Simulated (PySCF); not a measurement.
# C6H11ClO: results and run times by method

C6H11ClO (SMILES CCC1COCC1Cl) has 19 atoms, and is taken here as neutral and with spin multiplicity 1. A TDDFT calculation at the PBE0/def2-SVPD level (258 basis functions) took 72 s in PySCF, on 1 thread of an Arm Neoverse V1. Every run below took under five minutes.

Neighbour distances: C–Cl 1.79 Å, C–O 1.41 Å, C–C 1.52 to 1.54 Å, C–H 1.09 to 1.10 Å. TDDFT calculation with polarisability and fields on a grid, run with PySCF 2.14.0 (with in-house routines). Settings: def2-SVPD (258 functions); density fitting. PBE0 (6 singlets and 2 triplets) took 72 s on 1 thread of an Arm Neoverse V1. Result: lowest singlet excitation 6.83 eV, HOMO–LUMO gap 7.95 eV.

Neighbour distances: C–Cl 1.79 Å, C–O 1.41 Å, C–C 1.52 to 1.54 Å, C–H 1.09 to 1.10 Å. NMR calculation, run with PySCF 2.14.0 (with in-house routines). Settings: pcSseg-1 (198 functions); density fitting; continuum solvent, acetonitrile. OLYP took 24 s on 1 thread of an Arm Neoverse V2. Result: mean C shielding 129.6 ppm, mean H shielding 28.91 ppm, HOMO–LUMO gap 5.66 eV.

Each time is the wall time of a single run on a shared host, where other jobs can slow it. Results belong to these settings; their convergence is not shown here.
